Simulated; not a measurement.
# Timings for CH10BrNSi3: r²SCAN, CCSD(T) and more

CH10BrNSi3 (SMILES [SiH3]CN([SiH3])[SiH2]Br) has 16 atoms, and is taken here as neutral and with spin multiplicity 1. A run at the CCSD(T)/def2-SVP level (164 basis functions) took 50 s, on 4 threads of an Arm Neoverse V1. Every run below took under a minute.

Neighbour distances include: Si–Br 2.25 Å, Si–N 1.73 to 1.76 Å, Si–C 1.91 Å, C–N 1.48 Å. Single points, computed with an electronic-structure code. Hardware for each run: 4 threads of an Arm Neoverse V1.

| Method | Basis | Energy (hartree) | Correlation energy (hartree) | Wall time | Notes |
| --- | --- | --- | --- | --- | --- |
| MP2 | def2-TZVPP (376 functions) | −3538.54629 | −1.03956 | 15 s | 26 frozen orbitals |
| CCSD(T) | def2-SVP (164 functions) | −3537.71699 | −0.94658 | 50 s | 26 frozen orbitals |

No cost ratio is given, since the runs differ in settings.

Another geometry was used too. Neighbour distances include: Si–Br 2.21 Å, Si–N 1.72 to 1.74 Å, Si–C 1.91 Å, C–N 1.46 Å. Single point, computed with an electronic-structure code. Settings: def2-SVP (164 functions); no search from other starts. r²SCAN-D4 took 3.0 s on 4 threads of an Arm Neoverse V1. Result: energy −3540.76852 hartree.

The CCSD(T)/def2-SVP run was launched with `dft run input.yaml --threads 4 --pin off --max-ram 7830MiB --events-out events.jsonl --progress --plain --runs-dir runs`.

Times are wall-clock times, each measured once on a host shared with other jobs, which makes it rough. The times of the program are those of a development build of December 2026. Unless noted, its times include a search for a lower state from other starts. Results belong to these settings; their convergence is not shown here.
